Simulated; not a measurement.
# The cost of calculations on Si2NH6Br

Si2NH6Br (SMILES [SiH3]N[SiH2]Br) has 10 atoms, and is taken here as neutral and with spin multiplicity 1. A run at the CCSD(T)/def2-TZVPP level (247 basis functions) finished in 87 s, on 4 threads of an Intel Xeon Platinum 8488C (Sapphire Rapids). Every run below took under five minutes.

Neighbour distances: Si–Br 2.24 Å, Si–N 1.71 to 1.73 Å, Si–H 1.48 to 1.49 Å, N–H 1.01 Å. Single points, computed with an electronic-structure code. Each run used 4 threads of an Intel Xeon Platinum 8488C (Sapphire Rapids).

| Method | Basis | Energy (hartree) | Correlation energy (hartree) | HOMO–LUMO gap (eV) | Dipole (D) | Wall time | Notes |
| --- | --- | --- | --- | --- | --- | --- | --- |
| BLYP-D4 | def2-TZVPP (247 functions) | −3211.64694 | – | 5.62 | – | 1.4 s |  |
| revPBE-D4 | def2-TZVPP (247 functions) | −3211.29546 | – | 5.69 | – | 1.6 s |  |
| B97M-V | def2-TZVPP (247 functions) | −3211.01974 | – | 6.22 | – | 5.5 s |  |
| r²SCAN-D4 | def2-TZVPP (247 functions) | −3211.54194 | – | 6.36 | 1.95 | 3.2 s | also forces |
| HSE06-D4 | def2-TZVPP (247 functions) | −3211.02391 | – | 7.01 | – | 3.4 s |  |
| PBE0-D4 | def2-TZVPP (247 functions) | −3211.03644 | – | 7.78 | – | 2.6 s |  |
| r²SCANh-D4 | def2-TZVPP (247 functions) | −3211.53654 | – | 7.12 | – | 3.6 s |  |
| B2PLYP | def2-TZVPP (247 functions) | −3210.96997 | – | – | – | 4.1 s | 20 frozen orbitals |
| MP2 | def2-QZVPP (466 functions) | −3209.53946 | −1.08895 | – | – | 18 s | 20 frozen orbitals |
| RPA@PBE | def2-TZVPP (247 functions) | −3209.55515 | −1.23604 | – | – | 3.5 s | 20 frozen orbitals |
| CCSD(T) | def2-TZVPP (247 functions) | −3209.18929 | −0.80971 | – | – | 87 s | 20 frozen orbitals |

At the same numerical settings on the same kind of machine, B2PLYP/def2-TZVPP took about 2.8 times as long as BLYP-D4/def2-TZVPP, RPA@PBE/def2-TZVPP about 2.4 times and CCSD(T)/def2-TZVPP about 60 times. No ratio to BLYP-D4/def2-TZVPP is drawn for r²SCAN-D4/def2-TZVPP or MP2/def2-QZVPP, since the runs differ in settings.

Each time is the wall time of a single run on a shared host, where other jobs can slow it. The times of the program are those of a development build of December 2026. Unless noted, its times include a search for a lower state from other starts. Results belong to these settings; their convergence is not shown here.
